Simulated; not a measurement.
# The cost of calculations on GeO2

GeO2 has 3 atoms, and is taken here with a charge of +1 and with spin multiplicity 4, which need not be its ground state. A run at the CCSDT(Q)/cc-pVDZ level (55 basis functions) took 86 s, on 1 thread of an Arm Neoverse V1.

Neighbour distances: Ge–O 1.86 Å, O–O 1.32 Å. Single points, run with an electronic-structure code.

| Method | Basis | Energy (hartree) | Correlation energy (hartree) | Wall time | Hardware | Notes |
| --- | --- | --- | --- | --- | --- | --- |
| LDA | cc-pVDZ (55 functions) | −2222.69224 | – | 1.8 s | 1 thread, Arm Neoverse V1 | unrestricted |
| PBE | cc-pVDZ (55 functions) | −2226.47040 | – | 3.5 s | 1 thread, Arm Neoverse V1 | unrestricted |
| r²SCAN | cc-pVDZ (55 functions) | −2226.83726 | – | 11 s | 1 thread, Arm Neoverse V1 | unrestricted |
| HF | cc-pVDZ (55 functions) | −2224.59705 | – | 4.3 s | 1 thread, Arm Neoverse V1 | unrestricted |
| B3LYP | cc-pVDZ (55 functions) | −2226.96221 | – | 2.7 s | 1 thread, Arm Neoverse V1 | unrestricted |
| PBE0 | cc-pVDZ (55 functions) | −2226.49687 | – | 2.9 s | 1 thread, Arm Neoverse V1 | unrestricted |
| ωB97M-V | cc-pVDZ (55 functions) | −2226.76616 | – | 15 s | 1 thread, Arm Neoverse V1 | unrestricted |
| B2PLYP | cc-pVDZ (55 functions) | −2226.38750 | – | 8.5 s | 1 thread, Arm Neoverse V1 | 16 frozen orbitals; unrestricted |
| MP2 | cc-pVDZ (55 functions) | −2224.97646 | −0.37940 | 9.0 s | 1 thread, Arm Neoverse V1 | 16 frozen orbitals; unrestricted |
| RPA@PBE | cc-pVDZ (55 functions) | −2225.18626 | −0.64819 | 7.5 s | 1 thread, Arm Neoverse V1 | 16 frozen orbitals; unrestricted |
| CCSD(T) | cc-pVDZ (55 functions) | −2225.02518 | −0.42813 | 27 s | 1 thread, Arm Neoverse V1 | 16 frozen orbitals; unrestricted |
| CCSD(T) | def2-TZVPP (110 functions) | −2225.21210 | −0.54821 | 27 s | 1 × NVIDIA H100 + 2 threads, AMD EPYC 7R13 (Zen 3) | 16 frozen orbitals; restricted open-shell |
| CCSDT(Q) | cc-pVDZ (55 functions) | −2225.02911 | −0.43205 | 86 s | 1 thread, Arm Neoverse V1 | 16 frozen orbitals; unrestricted |

No ratio to PBE/cc-pVDZ is drawn for the higher levels, because of different hardware or settings or searches for a lower state. CCSDT(Q)/cc-pVDZ lies 3.93 millihartree below CCSD(T)/cc-pVDZ. The T1 diagnostic reaches 0.066, so coupled cluster is less dependable here than usual.

The CCSDT(Q)/cc-pVDZ run was launched with `dft run in.yaml --threads 1 --pin off --events-out ev --progress --plain --max-ram 2393MiB`.

Times are wall-clock times, each measured once on a host shared with other jobs, which makes it rough. Other jobs may have used the GPU too. The program was a development build of December 2026, and later builds may differ in speed. Unless noted, its times include a search for a lower state from other starts. Results belong to these settings; their convergence is not shown here.
